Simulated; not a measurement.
# The cost of calculations on C2H3FMg

C2H3FMg has 7 atoms, and is taken here as neutral and with spin multiplicity 1. A run at the CCSD(T)/def2-TZVPP level (167 basis functions) finished in 53 s, on 2 threads of an Arm Neoverse V2. Every run below took under a minute.

Neighbour distances: C–F 1.34 Å, C–C 1.32 Å, C–H 1.08 Å. No bond of normal length joins C2H3F and Mg, which come within 3.75 Å. Single points, run with an electronic-structure code. Settings: def2-TZVPP (167 functions). Hardware for each run: 2 threads of an Arm Neoverse V2.
- PBE-D4: 1.6 s; energy −377.64850 hartree
- r²SCAN-D4: 3.6 s; energy −377.84410 hartree
- B3LYP-D4: 2.3 s; energy −378.00494 hartree
- PBE0-D4: 2.1 s; energy −377.67212 hartree, HOMO–LUMO gap 4.57 eV
- ωB97M-V: 8.0 s; energy −377.89674 hartree
- CCSD(T) (4 frozen orbitals): 53 s; energy −377.38609 hartree, correlation energy −0.81931 hartree

At the same numerical settings on the same kind of machine, r²SCAN-D4 took about 2.2 times as long as PBE-D4, ωB97M-V about 4.9 times and CCSD(T) about 32 times.

The CCSD(T) run was launched with `dft run in.yaml --threads 2 --pin off --events-out ev --progress --plain --max-ram 4352MiB`.

Each time is the wall time of a single run on a shared host, where other jobs can slow it. The times of the program are those of a development build of December 2026. Unless noted, its times include a search for a lower state from other starts. The results hold for the settings shown, and need not be converged.
